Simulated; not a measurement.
# Timings for In20P20HCl: PBE, HSE06 and more

The system is a slab of composition In20P20HCl. A run at the HSE06-D3(BJ) level (42 atoms, 2×2×1 k mesh) finished in 33 s, on one NVIDIA H100 GPU and 4 threads of an AMD EPYC 7R13 (Zen 3). Every run below took under five minutes.

Cell: 42 atoms, edges of 8.300, 11.738 and 23.800 Å, angles of 90°. Single points, run with an electronic-structure code. Settings: a 2×2×1 k mesh; no spin polarisation.
- PBE (plane waves to 420 eV with PAW; also forces): 25 s on 4 threads of an Intel Xeon 6975P-C (Granite Rapids); gap 0.67 eV, largest force 1.413 eV/Å
- revPBE-D3(BJ) (plane waves to 420 eV with PAW; also forces): 25 s on 4 threads of an Intel Xeon 6975P-C (Granite Rapids); gap 0.73 eV, largest force 1.303 eV/Å
- r²SCAN (plane waves to 500 eV with PAW; also forces): 64 s on 4 threads of an Intel Xeon 6975P-C (Granite Rapids); gap 0.91 eV, largest force 1.416 eV/Å
- HSE06-D3(BJ) (plane waves to 420 eV with PAW): 33 s on one NVIDIA H100 GPU and 4 threads of an AMD EPYC 7R13 (Zen 3); gap 1.30 eV

No ratio to PBE is drawn for r²SCAN or HSE06-D3(BJ), since the runs differ in hardware or settings. From PBE to HSE06-D3(BJ) the gap goes from 0.67 to 1.30 eV. The forces show that the atoms are well away from equilibrium.

The r²SCAN run was launched with `dft run input.yaml --threads 4 --pin off --max-ram 8192MiB --backend cpu --events-out ev --progress --plain --runs-dir out`.

Each time is the wall time of a single run on a host shared with other jobs, which makes it rough. Other jobs may have used the GPU too. The times of the program are those of a development build of December 2026. Gaps lie between the cell's highest filled and lowest empty level on the k mesh. Results belong to these settings; their convergence is not shown here.
